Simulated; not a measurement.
# The cost of calculations on CH2BOSi

CH2BOSi has 6 atoms, and is taken here as neutral and with spin multiplicity 2. A run at the CCSD(T)/def2-TZVPP level (163 basis functions) took 2.0 min, on 2 threads of an AMD EPYC 7R43 (Zen 3). Every run below took under five minutes.

Neighbour distances include: Si–C 1.71 Å, B–O 1.21 Å, B–C 1.49 Å, Si–H 1.50 Å. Single points, computed with an electronic-structure code. Settings: def2-TZVPP (163 functions); unrestricted. Each run used 2 threads of an AMD EPYC 7R43 (Zen 3).

| Method | Energy (hartree) | Correlation energy (hartree) | Wall time | Notes |
| --- | --- | --- | --- | --- |
| PBE-D4 | −428.59132 | – | 4.3 s |  |
| r²SCAN-D4 | −428.80170 | – | 7.5 s |  |
| B3LYP-D4 | −428.93695 | – | 5.0 s |  |
| PBE0-D4 | −428.61752 | – | 5.5 s |  |
| ωB97M-V | −428.83345 | – | 13 s |  |
| CCSD(T) | −428.16850 | −0.61721 | 2.0 min | 8 frozen orbitals |

No ratio to PBE-D4 is drawn for the higher levels, because of different settings or searches for a lower state. ⟨S²⟩ of the unrestricted determinant reaches 1.01, against 0.75 for a pure spin state.

The CCSD(T) run was launched with `dft run in.yaml --threads 2 --pin off --events-out ev --progress --plain --max-ram 4352MiB`.

Times are wall-clock times, each measured once on a shared host, where other jobs can slow it. The times of the program are those of a development build of December 2026. Unless noted, its times include a search for a lower state from other starts. The results hold for the settings shown, and need not be converged.
